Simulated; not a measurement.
# How long does RPA@PBE take for Li7H8?

Li7H8 has 15 atoms, and is taken here with a charge of −1 and with spin multiplicity 3, which need not be its ground state. A run at the RPA@PBE/def2-TZVPD level (191 basis functions) needed 8.0 s, on 4 threads of an Arm Neoverse V2, building on an earlier run. Every run below took under a minute.

Neighbour distances: Li–Li 2.56 to 2.63 Å, Li–H 1.76 to 1.97 Å. Single points, computed with an electronic-structure code. Settings: unrestricted; no search from other starts. Each run used 4 threads of an Arm Neoverse V2.

| Method | Basis | Energy (hartree) | Correlation energy (hartree) | Wall time | Notes |
| --- | --- | --- | --- | --- | --- |
| PBE-D4 | def2-TZVPD (191 functions) | −57.29398 | – | 3.9 s | started from an earlier run |
| B97M-V | def2-TZVPD (191 functions) | −57.70794 | – | 16 s | started from an earlier run |
| r²SCAN-D4 | def2-TZVPD (191 functions) | −57.42490 | – | 7.0 s | started from an earlier run |
| HF | 6-31G (79 functions) | −56.69893 | – | 0.50 s |  |
| B3LYP-D4 | def2-TZVPD (191 functions) | −57.57045 | – | 5.5 s | started from an earlier run |
| HSE06-D4 | def2-TZVPD (191 functions) | −57.30887 | – | 5.5 s | started from an earlier run |
| PBE0-D4 | def2-TZVPD (191 functions) | −57.31821 | – | 5.0 s | started from an earlier run |
| RPA@PBE | def2-TZVPD (191 functions) | −57.70075 | −1.00190 | 8.0 s | no frozen orbitals; started from an earlier run |

No ratio to PBE-D4/def2-TZVPD is drawn for the higher levels, because of a start from an earlier run. The highest filled level lies above zero in at least one run, where the extra charge is then held only by the finite basis.

The RPA@PBE/def2-TZVPD run was launched with `dft run in.yaml --threads 4 --pin off --events-out ev --progress --plain --max-ram 3916MiB`.

Each time is the wall time of a single run on a shared host, where other jobs can slow it. The program was a development build of December 2026, and later builds may differ in speed. Results belong to these settings; their convergence is not shown here.
